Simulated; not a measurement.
# The cost of calculations on C3H7FOS2

C3H7FOS2 (SMILES COCSSCF) has 14 atoms, and is taken here as neutral and with spin multiplicity 1. A run at the CCSD(T)/def2-SVP level (141 basis functions) needed 28 s, on 4 threads of an Arm Neoverse V1. Every run below took under a minute.

Neighbour distances include: S–S 2.08 Å, C–S 1.82 to 1.87 Å, C–F 1.38 Å, C–O 1.38 to 1.42 Å. Single points, computed with an electronic-structure code. Each run used 4 threads of an Arm Neoverse V1.

| Method | Basis | Energy (hartree) | Correlation energy (hartree) | Wall time | Notes |
| --- | --- | --- | --- | --- | --- |
| MP2 | def2-TZVPP (337 functions) | −1088.50776 | −1.35366 | 9.0 s | 15 frozen orbitals |
| CCSD(T) | def2-SVP (141 functions) | −1087.67428 | −1.15211 | 28 s | 15 frozen orbitals |

No cost ratio is given, since the runs differ in settings.

Another geometry was used too. Neighbour distances include: S–S 2.02 Å, C–S 1.83 to 1.86 Å, C–F 1.36 Å, C–O 1.37 to 1.41 Å. Single point, computed with an electronic-structure code. Settings: def2-SVP (141 functions); no search from other starts. r²SCAN-D4 took 2.0 s on 4 threads of an Arm Neoverse V1. Result: energy −1089.27825 hartree.

The CCSD(T)/def2-SVP run was launched with `dft run input.yaml --threads 4 --pin off --max-ram 7830MiB --events-out events.jsonl --progress --plain --runs-dir runs`.

Times are wall-clock times, each measured once on a shared host, where other jobs can slow it. The program was a development build of December 2026, and later builds may differ in speed. Unless noted, its times include a search for a lower state from other starts. Results belong to these settings; their convergence is not shown here.
